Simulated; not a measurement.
What r²SCAN and CCSD(T) cost for CH11OPSi3

CH11OPSi3 (SMILES C[SiH2]P[SiH2]O[SiH3]) has 17 atoms, and is taken here as neutral and with spin multiplicity 1. A run at the CCSD(T)/def2-SVP level (155 basis functions) finished in 28 s, on 4 threads of an Arm Neoverse V1. Every run below took under a minute.

Neighbour distances include: Si–P 2.26 to 2.27 Å, Si–O 1.66 Å, Si–C 1.88 Å, P–H 1.43 Å. Single points, computed with an electronic-structure code. Hardware for each run: 4 threads of an Arm Neoverse V1.

Method   Basis                       Energy (hartree)  Correlation energy (hartree)  Wall time  Notes
MP2      def2-TZVPP (384 functions)  −1327.82896       −0.94802                      13 s       22 frozen orbitals
CCSD(T)  def2-SVP (155 functions)    −1327.16917       −0.86352                      28 s       22 frozen orbitals

No ratio is drawn from the two times, since the runs differ in settings.

Another geometry was used too. Neighbour distances include: Si–P 2.23 to 2.24 Å, Si–O 1.62 Å, Si–C 1.90 Å, P–H 1.38 Å. Single point, computed with an electronic-structure code. Settings: def2-SVP (155 functions); no search from other starts. r²SCAN-D4 took 2.4 s on 4 threads of an Arm Neoverse V1. Result: energy −1329.22586 hartree.

The CCSD(T)/def2-SVP run was launched with:
    dft run input.yaml --threads 4 --pin off --max-ram 7830MiB --events-out events.jsonl --progress --plain --runs-dir runs

Each time is the wall time of a single run on a host shared with other jobs, which makes it rough. The program was a development build of December 2026, and later builds may differ in speed. Unless noted, its times include a search for a lower state from other starts. The results hold for the settings shown, and need not be converged.
